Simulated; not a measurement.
# The cost of calculations on CH5GeNO2

CH5GeNO2 (SMILES NC(=O)[O][GeH3]) has 10 atoms, and is taken here as neutral and with spin multiplicity 1. A run at the CCSD(T)/def2-TZVPP level (242 basis functions) finished in 2.7 min, on 4 threads of a virtual AMD Turin.

Neighbour distances include: Ge–O 1.83 Å, C–O 1.22 to 1.33 Å, C–N 1.35 Å, Ge–H 1.53 to 1.54 Å. Single points, run with an electronic-structure code. Each run used 4 threads of a virtual AMD Turin.

| Method | Basis | Energy (hartree) | Correlation energy (hartree) | HOMO–LUMO gap (eV) | Dipole (D) | Wall time | Notes |
| --- | --- | --- | --- | --- | --- | --- | --- |
| LDA | def2-TZVPP (242 functions) | −2318.43174 | – | 5.63 | – | 1.4 s |  |
| revPBE-D4 | def2-TZVPP (242 functions) | −2323.25562 | – | 5.72 | – | 2.0 s |  |
| B97M-V | def2-TZVPP (242 functions) | −2323.03276 | – | 6.36 | – | 4.4 s |  |
| r²SCAN-D4 | def2-TZVPP (242 functions) | −2323.34124 | – | 6.42 | 2.16 | 3.7 s | also forces |
| BHLYP-D4 | def2-TZVPP (242 functions) | −2323.32853 | – | 10.47 | – | 2.6 s |  |
| HSE06-D4 | def2-TZVPP (242 functions) | −2322.93446 | – | 7.46 | – | 2.7 s |  |
| PBE0-D4 | def2-TZVPP (242 functions) | −2322.94603 | – | 8.24 | – | 2.2 s |  |
| PBE-QIDH | def2-TZVPP (242 functions) | −2322.57871 | – | – | – | 5.5 s | 13 frozen orbitals |
| MP2 | def2-QZVPP (467 functions) | −2321.94864 | −1.41187 | – | – | 25 s | 13 frozen orbitals |
| RPA@PBE | def2-TZVPP (242 functions) | −2322.09059 | −1.68951 | – | – | 6.0 s | 13 frozen orbitals |
| CCSD(T) | def2-TZVPP (242 functions) | −2321.62877 | −1.14560 | – | – | 2.7 min | 13 frozen orbitals |

At the same numerical settings on the same kind of machine, PBE-QIDH/def2-TZVPP took about 3.9 times as long as LDA/def2-TZVPP, RPA@PBE/def2-TZVPP about 4.2 times and CCSD(T)/def2-TZVPP about 110 times. No ratio to LDA/def2-TZVPP is drawn for r²SCAN-D4/def2-TZVPP or MP2/def2-QZVPP, since the runs differ in settings.

Times are wall-clock times, each measured once on a host shared with other jobs, which makes it rough. The program was a development build of December 2026, and later builds may differ in speed. Unless noted, its times include a search for a lower state from other starts. Results belong to these settings; their convergence is not shown here.
